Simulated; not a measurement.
# Timings for Te4: PBE, CCSD(T) and more

Te4 has 4 atoms, and is taken here as neutral and with spin multiplicity 5, which need not be its ground state. A run at the CCSD(T)/def2-SVP level (104 basis functions) finished in 2.5 min, on 4 threads of an Arm Neoverse N1, building on an earlier run. Every run below took under five minutes.

Neighbour distances: Te–Te 2.83 to 2.98 Å. Single points, run with an electronic-structure code. Settings: unrestricted; no search from other starts; core potential; started from an earlier run. Each one ran with 4 threads of an Arm Neoverse N1.

| Method | Basis | Energy (hartree) | Correlation energy (hartree) | Wall time | Notes |
| --- | --- | --- | --- | --- | --- |
| PBE-D4 | def2-TZVP (200 functions) | −1072.13666 | – | 7.5 s |  |
| B97M-V | def2-TZVP (200 functions) | −1072.07962 | – | 32 s |  |
| r²SCAN-D4 | def2-TZVP (200 functions) | −1072.56015 | – | 20 s |  |
| PBE0-D4 | def2-TZVP (200 functions) | −1072.17963 | – | 25 s |  |
| B2PLYP | def2-TZVP (200 functions) | −1071.41822 | – | 42 s | 16 frozen orbitals |
| MP2 | def2-TZVP (200 functions) | −1069.80783 | −1.79008 | 31 s | 16 frozen orbitals |
| CCSD(T) | def2-SVP (104 functions) | −1068.45720 | −0.48141 | 2.5 min | 16 frozen orbitals |

No ratio to PBE-D4/def2-TZVP is drawn for the higher levels, because of different settings or a start from an earlier run. The T1 diagnostic reaches 0.051, so coupled cluster is less dependable here than usual.

The CCSD(T)/def2-SVP run was launched with `dft run in.yaml --threads 4 --pin off --events-out ev --progress --plain --max-ram 8704MiB`.

Each time is the wall time of a single run on a shared host, where other jobs can slow it. The times of the program are those of a development build of December 2026. The results hold for the settings shown, and need not be converged.
